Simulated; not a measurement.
# What BLYP and CCSD(T) cost for CH7NOSi2

CH7NOSi2 has 12 atoms, and is taken here as neutral and with spin multiplicity 1. A run at the CCSD(T)/def2-TZVPP level (275 basis functions) took 3.3 min, on 4 threads of an Arm Neoverse V1. Every run below took under five minutes.

Neighbour distances include: Si–O 1.67 Å, Si–N 1.71 to 1.72 Å, Si–C 2.21 Å, C–O 1.43 Å. Single points, computed with an electronic-structure code. Each one ran with 4 threads of an Arm Neoverse V1.

| Method | Basis | Energy (hartree) | Correlation energy (hartree) | HOMO–LUMO gap (eV) | Dipole (D) | Wall time | Notes |
| --- | --- | --- | --- | --- | --- | --- | --- |
| BLYP-D4 | def2-TZVPP (275 functions) | −751.36703 | – | 4.51 | – | 2.6 s |  |
| revPBE-D4 | def2-TZVPP (275 functions) | −751.25669 | – | 4.57 | – | 2.6 s |  |
| B97M-V | def2-TZVPP (275 functions) | −751.23032 | – | 5.07 | – | 13 s |  |
| r²SCAN-D4 | def2-TZVPP (275 functions) | −751.26592 | – | 5.11 | 0.69 | 6.5 s | also forces |
| HSE06-D4 | def2-TZVPP (275 functions) | −750.95605 | – | 5.91 | – | 4.3 s |  |
| PBE0-D4 | def2-TZVPP (275 functions) | −750.97850 | – | 6.69 | – | 3.9 s |  |
| r²SCANh-D4 | def2-TZVPP (275 functions) | −751.25459 | – | 5.91 | – | 7.0 s |  |
| PBE-QIDH | def2-TZVPP (275 functions) | −750.78142 | – | – | – | 7.0 s | 13 frozen orbitals |
| MP2 | def2-QZVPP (521 functions) | −750.20614 | −0.90975 | – | – | 27 s | 13 frozen orbitals |
| RPA@PBE | def2-TZVPP (275 functions) | −750.62684 | −1.42651 | – | – | 6.5 s | 13 frozen orbitals |
| CCSD(T) | def2-TZVPP (275 functions) | −750.19727 | −0.92798 | – | – | 3.3 min | 13 frozen orbitals |

On like hardware and at like settings, PBE-QIDH/def2-TZVPP took about 2.7 times as long as BLYP-D4/def2-TZVPP, RPA@PBE/def2-TZVPP about 2.5 times and CCSD(T)/def2-TZVPP about 75 times. No ratio to BLYP-D4/def2-TZVPP is drawn for r²SCAN-D4/def2-TZVPP or MP2/def2-QZVPP, since the runs differ in settings.

The CCSD(T)/def2-TZVPP run was launched with `dft run in.yaml --threads 4 --pin off --events-out ev --progress --plain --max-ram 10444MiB`.

Times are wall-clock times, each measured once on a shared host, where other jobs can slow it. The program was a development build of December 2026, and later builds may differ in speed. Unless noted, its times include a search for a lower state from other starts. The results hold for the settings shown, and need not be converged.
